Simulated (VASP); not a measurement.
# What PBE and r²SCAN cost for HoOCl

The system is a crystal of composition HoOCl. A run at the r²SCAN+U level (6 atoms, 5×5×3 k mesh) needed 28 min in VASP, with 1 MPI rank on an AMD EPYC (Zen 5).

Cell: 6 atoms, space group P4/nmm, edges of 3.843, 3.843 and 6.775 Å, angles of 90°, 16.68 Å³ per atom. Single points with forces, stress and populations, computed with VASP 6.6.1. Settings: a 5×5×3 k mesh; spin-polarised.

| Method | Basis | Gap (eV) | Pressure (GPa) | Largest force (eV/Å) | Net moment (μB) | Wall time | Hardware | Notes |
| --- | --- | --- | --- | --- | --- | --- | --- | --- |
| LDA+U | PAW (Cl, Ho, O), 600 eV | 0.68 | −11.4 | 4.287 | 8.00 | 17 min | 1 MPI rank, Intel Xeon | U = 2 eV on Ho |
| PBE+U | PAW (Cl, Ho, O), 600 eV | 1.10 | −3.5 | 4.352 | 8.00 | 30 min | 1 MPI rank, AMD EPYC 7R13 (Zen 3) | U = 3 eV on Ho; also fields on a grid |
| r²SCAN+U | PAW (Cl, Ho, O), 800 eV | none | −5.8 | 4.754 | 8.00 | 28 min | 1 MPI rank, AMD EPYC (Zen 5) | U = 3 eV on Ho |

No ratio to PBE+U is drawn for r²SCAN+U, since the runs differ in hardware and settings. The forces show that the atoms are well away from equilibrium. The time of r²SCAN+U includes a first step with PBE, which took 17 min.

Each step of the r²SCAN+U run was launched with `mpirun -np 1 vasp_std > vasp.out`.

Each time is the wall time of a single run on a host shared with other jobs, which makes it rough. Gaps are read on the k mesh, which can miss the band edges. Some runs may not have reached the lowest state. Results belong to these settings; their convergence is not shown here.
